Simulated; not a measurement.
# How long does CCSD(T) take for C5H3BF2O?

C5H3BF2O (SMILES CC#CC(=C=O)B(F)F) has 12 atoms, and is taken here as neutral and with spin multiplicity 1. A run at the CCSD(T)/def2-SVP level (141 basis functions) needed 39 s, on 4 threads of an Arm Neoverse V1.

Neighbour distances include: C–O 1.16 Å, B–F 1.32 to 1.33 Å, C–C 1.22 to 1.45 Å, B–C 1.54 Å. Single points, run with an electronic-structure code. Each run used 4 threads of an Arm Neoverse V1.
- MP2 (def2-TZVPP, 321 functions; 9 frozen orbitals): 8.4 s; energy −491.35376 hartree, correlation energy −1.57340 hartree
- CCSD(T) (def2-SVP, 141 functions; 9 frozen orbitals): 39 s; energy −490.52859 hartree, correlation energy −1.33086 hartree

No cost ratio is given, since the runs differ in settings.

Another geometry was used too. Neighbour distances include: C–O 1.15 Å, B–F 1.32 Å, C–C 1.20 to 1.44 Å, B–C 1.54 Å. Single point, run with an electronic-structure code. Settings: def2-SVP (141 functions); no search from other starts. r²SCAN-D4 took 1.8 s on 4 threads of an Arm Neoverse V1. Result: energy −491.53065 hartree.

The CCSD(T)/def2-SVP run was launched with `dft run input.yaml --threads 4 --pin off --max-ram 7830MiB --events-out events.jsonl --progress --plain --runs-dir runs`.

Each time is the wall time of a single run on a host shared with other jobs, which makes it rough. The program was a development build of December 2026, and later builds may differ in speed. Unless noted, its times include a search for a lower state from other starts. Results belong to these settings; their convergence is not shown here.
